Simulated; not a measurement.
# How long does PBE0 take for Mo2O4?

Mo2O4 has 6 atoms, and is taken here as neutral and with spin multiplicity 1. A run at the PBE0-D4/def2-TZVPD level (240 basis functions) finished in 8.0 s, on 4 threads of an Arm Neoverse V2.

Neighbour distances: Mo–Mo 2.75 Å, Mo–O 1.71 to 2.00 Å. Single points, computed with an electronic-structure code. Settings: def2-TZVPD (240 functions); no search from other starts; core potential. Hardware for each run: 4 threads of an Arm Neoverse V2.
- PBE-D4 (started from an earlier run): 3.9 s; energy −437.37164 hartree, HOMO–LUMO gap 0.33 eV
- r²SCAN-D4 (started from an earlier run): 9.0 s; energy −437.51011 hartree, HOMO–LUMO gap 0.57 eV
- PBE0-D4: 8.0 s; energy −437.20160 hartree, HOMO–LUMO gap 2.34 eV

No ratio to PBE-D4 is drawn for r²SCAN-D4 or PBE0-D4, because of different settings or a start from an earlier run.

The PBE0-D4 run was launched with `dft run in.yaml --threads 4 --pin off --events-out ev --progress --plain --max-ram 4787MiB`.

Each time is the wall time of a single run on a shared host, where other jobs can slow it. The program was a development build of December 2026, and later builds may differ in speed. The results hold for the settings shown, and need not be converged.
